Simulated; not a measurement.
# C2HFLi at 3 levels of theory: results, times and hardware

C2HFLi (SMILES [Li][CH]=[C+]F) has 5 atoms, and is taken here with a charge of +1 and with spin multiplicity 1. A run at the CCSD(T)/def2-TZVPP level (126 basis functions) took 20 s, on 1 thread of an Intel Xeon Platinum 8488C (Sapphire Rapids).

Neighbour distances: C–F 1.26 Å, C–C 1.24 Å, Li–C 2.15 Å, C–H 1.09 Å. Single points, computed with an electronic-structure code. Hardware for each run: 1 thread of an Intel Xeon Platinum 8488C (Sapphire Rapids).
- PBE0 (def2-TZVPD, 140 functions; also forces): 4.2 s; energy −183.71708 hartree, HOMO–LUMO gap 7.72 eV
- CCSD(T) (def2-TZVPP, 126 functions; 3 frozen orbitals): 20 s; energy −183.59561 hartree, correlation energy −0.61870 hartree

No ratio is drawn from the two times, since the runs differ in settings.

Another geometry was used too. Neighbour distances: C–F 1.26 Å, C–C 1.21 Å, Li–C 2.22 Å, C–H 1.06 Å. Single point, computed with an electronic-structure code. Settings: def2-SVP (56 functions); no search from other starts. r²SCAN-D4 took 1.7 s on 1 thread of an Intel Xeon Platinum 8488C (Sapphire Rapids). Result: energy −183.61882 hartree.

The CCSD(T)/def2-TZVPP run was launched with `dft run input.yaml --threads 1 --pin off --max-ram 2610MiB --events-out events.jsonl --progress --plain --runs-dir runs`.

Each time is the wall time of a single run on a shared host, where other jobs can slow it. The program was a development build of December 2026, and later builds may differ in speed. Unless noted, its times include a search for a lower state from other starts. Results belong to these settings; their convergence is not shown here.
